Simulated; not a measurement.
# The cost of calculations on C6H6BCl

C6H6BCl (SMILES C=CC1=CBC(Cl)=C1) has 14 atoms, and is taken here as neutral and with spin multiplicity 1. A run at the r²SCAN-D4/def2-SVP level (146 basis functions) finished in 6.0 s, on 2 threads of an Intel Xeon at 2.5 GHz (Skylake/Cascade Lake). Every run below took under ten seconds.

Neighbour distances include: C–Cl 1.72 Å, C–C 1.33 to 1.49 Å, B–C 1.54 to 1.59 Å, C–H 1.08 Å. Single points, run with an electronic-structure code. Hardware for each run: 2 threads of an Intel Xeon at 2.5 GHz (Skylake/Cascade Lake).

| Method | Basis | Energy (hartree) | HOMO–LUMO gap (eV) | Wall time | Notes |
| --- | --- | --- | --- | --- | --- |
| r²SCAN-D4 | def2-SVP (146 functions) | −716.70174 | 1.57 | 6.0 s | no search from other starts |
| HF | STO-3G (50 functions) | −706.76787 | – | 0.90 s |  |

No ratio is drawn from the two times, since the runs differ in settings.

The r²SCAN-D4/def2-SVP run was launched with `dft run input.yaml --threads 2 --pin off --max-ram 5220MiB --events-out events.jsonl --progress --plain --runs-dir runs`.

Each time is the wall time of a single run on a shared host, where other jobs can slow it. The times of the program are those of a development build of December 2026. Unless noted, its times include a search for a lower state from other starts. Results belong to these settings; their convergence is not shown here.
